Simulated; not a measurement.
# Timings for Cd2SeF2: PBE, PBE0 and more

Cd2SeF2 has 5 atoms, and is taken here with a charge of +1 and with spin multiplicity 2. A run at the PBE0-D4/def2-TZVP level (190 basis functions) took 4.4 s, on 4 threads of an Intel Xeon at 2.6 GHz, building on an earlier run.

Neighbour distances: Cd–Cd 3.46 Å, Cd–Se 2.45 Å, Cd–F 1.95 Å. Single points, computed with an electronic-structure code. Settings: def2-TZVP (190 functions); unrestricted; no search from other starts; core potential; started from an earlier run. Each run used 4 threads of an Intel Xeon at 2.6 GHz.

| Method | Energy (hartree) | Wall time |
| --- | --- | --- |
| PBE-D4 | −2936.10179 | 2.6 s |
| r²SCAN-D4 | −2936.65501 | 6.0 s |
| PBE0-D4 | −2936.14189 | 4.4 s |

No ratio to PBE-D4 is drawn for r²SCAN-D4 or PBE0-D4, because of a start from an earlier run.

The PBE0-D4 run was launched with `dft run in.yaml --threads 4 --pin off --events-out ev --progress --plain --max-ram 3916MiB`.

Times are wall-clock times, each measured once on a host shared with other jobs, which makes it rough. The program was a development build of December 2026, and later builds may differ in speed. The results hold for the settings shown, and need not be converged.
